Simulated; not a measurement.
# The cost of calculations on Mo17S35F

The system is a supercell of composition Mo17S35F. A run at the HSE06 level (53 atoms, 1×1×1 shifted k mesh) finished in 13 min, on 8 threads of an Arm Neoverse V2, building on an earlier run.

Cell: 53 atoms, edges of 9.367, 9.367 and 12.083 Å, angles of 90°, 90° and 120°, 17.32 Å³ per atom. Single points with forces, run with an electronic-structure code. Settings: a 1×1×1 shifted k mesh; spin-polarised; total moment held.

| Method | Basis | Gap (eV) | Largest force (eV/Å) | Net moment (μB) | Wall time | Hardware | Notes |
| --- | --- | --- | --- | --- | --- | --- | --- |
| LDA | PAW (an earlier set), 420 eV | none | 0.592 | 3.00 | 40 s | 8 threads, Arm Neoverse V2 |  |
| PBE | PAW (an earlier set), 550 eV | 0.11 | 0.027 | 3.00 | 3.9 s | 1 × NVIDIA H100 + 2 threads, AMD EPYC 7R13 (Zen 3) |  |
| r²SCAN | PAW (an earlier set), 500 eV | 0.31 | 0.242 | 3.00 | 18 s | 1 × NVIDIA H100 + 2 threads, AMD EPYC 7R13 (Zen 3) |  |
| HSE06 | PAW (an earlier set), 420 eV | 0.84 | 0.610 | 3.00 | 13 min | 8 threads, Arm Neoverse V2 | started from an earlier run; also populations, field gradients and analysis of states |

No ratio to PBE is drawn for r²SCAN or HSE06, since the runs differ in hardware or settings. HSE06 gives a gap of 0.84 eV where LDA gives none. At one k point in this cell, the results of HSE06 may be off.

The HSE06 run was launched with `dft run input.yaml --threads 8 --pin off --max-ram 18841MiB --backend cpu --events-out ev --progress --plain --runs-dir out`.

Each time is the wall time of a single run on a shared host, where other jobs can slow it. Other jobs may have used the GPU too. The times of the program are those of a development build of December 2026. With spin, its times can include a search for a lower state. Gaps lie between the cell's highest filled and lowest empty level on the k mesh. The 1×1×1 mesh is coarse, and a denser one would cost more. The results hold for the settings shown, and need not be converged.
